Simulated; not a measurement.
# How long does r²SCAN take for GeP3H5?

GeP3H5 (SMILES P[P](P)#[GeH]) has 9 atoms, and is taken here as neutral and with spin multiplicity 1. A run at the r²SCAN-D4/def2-SVP level (111 basis functions) needed 3.0 s, on 2 threads of an AMD EPYC 7R43 (Zen 3). Every run below took under ten seconds.

Neighbour distances: Ge–P 2.36 Å, P–P 2.17 to 2.18 Å, Ge–H 1.62 Å, P–H 1.39 to 1.43 Å. Single points, run with an electronic-structure code. Hardware for each run: 2 threads of an AMD EPYC 7R43 (Zen 3).

| Method | Basis | Energy (hartree) | HOMO–LUMO gap (eV) | Wall time | Notes |
| --- | --- | --- | --- | --- | --- |
| r²SCAN-D4 | def2-SVP (111 functions) | −3103.38263 | 2.51 | 3.0 s | no search from other starts |
| HF | STO-3G (50 functions) | −3065.34727 | – | 0.55 s |  |

No cost ratio is given, since the runs differ in settings.

The r²SCAN-D4/def2-SVP run was launched with `dft run input.yaml --threads 2 --pin off --max-ram 4350MiB --events-out events.jsonl --progress --plain --runs-dir runs`.

Times are wall-clock times, each measured once on a shared host, where other jobs can slow it. The program was a development build of December 2026, and later builds may differ in speed. Unless noted, its times include a search for a lower state from other starts. The results hold for the settings shown, and need not be converged.
